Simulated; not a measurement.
# The cost of calculations on C2H4AlF3O

C2H4AlF3O (SMILES F[CH+][CH-][OH+][AlH-]([F])[F]) has 11 atoms, and is taken here as neutral and with spin multiplicity 1. A run at the r²SCAN-D4/def2-SVP level (122 basis functions) needed 2.3 s, on 2 threads of an Arm Neoverse V2. Every run below took under ten seconds.

Neighbour distances include: Al–F 1.66 to 1.67 Å, Al–O 1.96 Å, C–F 1.33 Å, C–O 1.37 Å. Single points, computed with an electronic-structure code. Each one ran with 2 threads of an Arm Neoverse V2.

| Method | Basis | Energy (hartree) | HOMO–LUMO gap (eV) | Wall time | Notes |
| --- | --- | --- | --- | --- | --- |
| r²SCAN-D4 | def2-SVP (122 functions) | −695.26492 | 5.92 | 2.3 s | no search from other starts |
| HF | STO-3G (43 functions) | −684.15362 | – | 0.20 s |  |

No cost ratio is given, since the runs differ in settings.

The r²SCAN-D4/def2-SVP run was launched with `dft run input.yaml --threads 2 --pin off --max-ram 5220MiB --events-out events.jsonl --progress --plain --runs-dir runs`.

Times are wall-clock times, each measured once on a shared host, where other jobs can slow it. The program was a development build of December 2026, and later builds may differ in speed. Unless noted, its times include a search for a lower state from other starts. The results hold for the settings shown, and need not be converged.
